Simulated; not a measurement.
# Y2Mo2O7: results and run times by method

The system is a periodic cell of composition Y2Mo2O7. A relaxation of cell and atoms at the r²SCAN level (22 atoms, 6×6×6 k mesh) needed 70 s, on 6 threads of an Intel Xeon Platinum 8488C (Sapphire Rapids).

Starting cell: 22 atoms, space group Fd-3m, edges of 7.234 Å, angles of 60°, 12.17 Å³ per atom. Relaxations of cell and atoms, run with an electronic-structure code.

| Method | Basis | k mesh | Relaxed volume (Å³/atom) | Gap (eV) | Net moment (μB) | Wall time | Hardware | Notes |
| --- | --- | --- | --- | --- | --- | --- | --- | --- |
| PBE | PAW, 420 eV | 4×4×4 | 12.50 | none | 8.00 | 98 s | 8 threads, Arm Neoverse N1 | spin-polarised; also populations |
| r²SCAN | PAW (an earlier set), 500 eV | 6×6×6 | 12.09 | none | – | 70 s | 6 threads, Intel Xeon Platinum 8488C (Sapphire Rapids) | no spin polarisation |

No ratio is drawn from the two times, since the runs differ in hardware and settings.

The r²SCAN run was launched with `dft run input.yaml --threads 6 --pin off --max-ram 14336MiB --backend cpu --events-out ev --progress --plain --runs-dir out`.

Each time is the wall time of a single run on a shared host, where other jobs can slow it. The program was a development build of December 2026, and later builds may differ in speed. With spin, its times can include a search for a lower state. Results belong to these settings; their convergence is not shown here.
